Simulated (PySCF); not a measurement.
# The cost of calculations on C3H7GeN2P

C3H7GeN2P (SMILES Cc1pcn[n]1[GeH3]) has 14 atoms, and is taken here as neutral and with spin multiplicity 1. An NMR calculation at the PBE0/pcSseg-1 level (185 basis functions) needed 28 s in PySCF, on 1 thread of an Arm Neoverse V2. Every run below took under a minute.

Neighbour distances include: Ge–N 1.89 Å, C–P 1.74 to 1.77 Å, N–N 1.34 Å, C–N 1.31 to 1.36 Å. NMR calculations, computed with PySCF 2.14.0 (with in-house routines). Settings: pcSseg-1 (185 functions); density fitting. Each one ran with 1 thread of an Arm Neoverse V2.
- KT2: 33 s; mean C shielding 69.4 ppm, mean H shielding 26.45 ppm, HOMO–LUMO gap 4.44 eV
- PBE0 (continuum solvent, tetrahydrofuran): 28 s; mean C shielding 59.2 ppm, mean H shielding 26.43 ppm, HOMO–LUMO gap 6.30 eV

No cost ratio is given, since the runs differ in settings.

Each time is the wall time of a single run on a host shared with other jobs, which makes it rough. Results belong to these settings; their convergence is not shown here.
